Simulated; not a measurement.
# What HF and r²SCAN cost for C5H3BrO2S

C5H3BrO2S (SMILES Oc1occc(=S)c1Br) has 12 atoms, and is taken here as neutral and with spin multiplicity 1. A run at the r²SCAN-D4/def2-SVP level (163 basis functions) needed 3.3 s, on 4 threads of an Arm Neoverse V1. Every run below took under ten seconds.

Neighbour distances include: C–Br 1.90 Å, C–S 1.64 Å, C–O 1.33 to 1.35 Å, C–C 1.34 to 1.44 Å. Single points, run with an electronic-structure code. Each run used 4 threads of an Arm Neoverse V1.

| Method | Basis | Energy (hartree) | Wall time | Notes |
| --- | --- | --- | --- | --- |
| r²SCAN-D4 | def2-SVP (163 functions) | −3314.20408 | 3.3 s | no search from other starts |
| HF | STO-3G (65 functions) | −3274.22344 | 0.42 s |  |

No ratio is drawn from the two times, since the runs differ in settings.

The r²SCAN-D4/def2-SVP run was launched with `dft run input.yaml --threads 4 --pin off --max-ram 7830MiB --events-out events.jsonl --progress --plain --runs-dir runs`.

Each time is the wall time of a single run on a shared host, where other jobs can slow it. The times of the program are those of a development build of December 2026. Unless noted, its times include a search for a lower state from other starts. The results hold for the settings shown, and need not be converged.
